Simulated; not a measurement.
# How long does PBE0 take for AlH3F2?

AlH3F2 has 6 atoms, and is taken here as neutral and with spin multiplicity 1. A geometry optimisation at the PBE0-D4/6-31G* level (55 basis functions) needed 18 s, on 1 thread of an Arm Neoverse V1.

Neighbour distances at the start: Al–F 1.64 to 1.67 Å, Al–H 1.57 Å, H–H 0.71 Å. No bond of normal length joins AlHF2 and H2, which come within 2.13 Å. Geometry optimisation, run with an electronic-structure code. Settings: 6-31G* (55 functions). PBE0-D4 took 18 s on 1 thread of an Arm Neoverse V1. Result: energy −443.69448 hartree, dipole 1.44 D.

Neighbour distances at the start: Al–F 1.66 to 1.68 Å, Al–H 1.59 Å, H–H 0.71 Å. No bond of normal length joins AlHF2 and H2, which come within 2.13 Å. Geometry optimisation, run with an electronic-structure code. Settings: 6-31G* (55 functions). PBE took 11 s on 1 thread of an Intel Xeon Platinum 8488C (Sapphire Rapids). Result: energy −443.66280 hartree, dipole 1.31 D.

The PBE0-D4 run was launched with `dft run input.yaml --threads 1 --pin off --max-ram 2048MiB --backend cpu --events-out ev --progress --plain --runs-dir out`.

Each time is the wall time of a single run on a host shared with other jobs, which makes it rough. The times of the program are those of a development build of December 2026. Unless noted, its times include a search for a lower state from other starts. The results hold for the settings shown, and need not be converged.
